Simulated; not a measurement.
# How long does HSE06 take for ScHO2?

The system is a crystal of composition ScHO2. A run at the HSE06 level (8 atoms, 4×4×4 k mesh) finished in 70 s, on 4 threads of an Arm Neoverse V1. Every run below took under five minutes.

Cell: 8 atoms, space group P2_1/m, edges of 4.112, 3.342 and 5.556 Å, angles of 90°, 109.7° and 90°, 8.98 Å³ per atom. Single points with forces, stress and bands on a path, computed with an electronic-structure code. Settings: no spin polarisation. Hardware for each run: 4 threads of an Arm Neoverse V1.

| Method | Basis | k mesh | Gap (eV) | Pressure (GPa) | Largest force (eV/Å) | Wall time |
| --- | --- | --- | --- | --- | --- | --- |
| PBE | PAW, 420 eV | 6×8×6 | 4.11 | 3.9 | 0.435 | 4.9 s |
| r²SCAN | PAW, 500 eV | 6×8×6 | 4.57 | 0.0 | 0.005 | 9.3 s |
| HSE06 | PAW, 420 eV | 4×4×4 | 5.81 | −0.6 | 0.190 | 70 s |
| PBE0 | PAW, 420 eV | 4×4×4 | 6.57 | −0.7 | 0.182 | 70 s |

No ratio to PBE is drawn for r²SCAN, HSE06 or PBE0, since the runs differ in settings.

Starting cell: 8 atoms, space group P2_1/m, edges of 4.145, 3.372 and 5.598 Å, angles of 90°, 109.8° and 90°, 9.20 Å³ per atom. Relaxation of cell and atoms, computed with an electronic-structure code. Further output: fields on a grid. Settings: plane waves to 500 eV with PAW; a 6×8×4 k mesh; no spin polarisation. r²SCAN took 42 s on 4 threads of an Arm Neoverse V1. Result: relaxed volume 8.98 Å³/atom, gap 4.57 eV.

The HSE06 run was launched with `dft run input.yaml --threads 4 --pin off --max-ram 5529MiB --backend cpu --events-out ev --progress --plain --runs-dir out`.

Each time is the wall time of a single run on a shared host, where other jobs can slow it. The program was a development build of December 2026, and later builds may differ in speed. Gaps are read on the k mesh, which can miss the band edges. The results hold for the settings shown, and need not be converged.
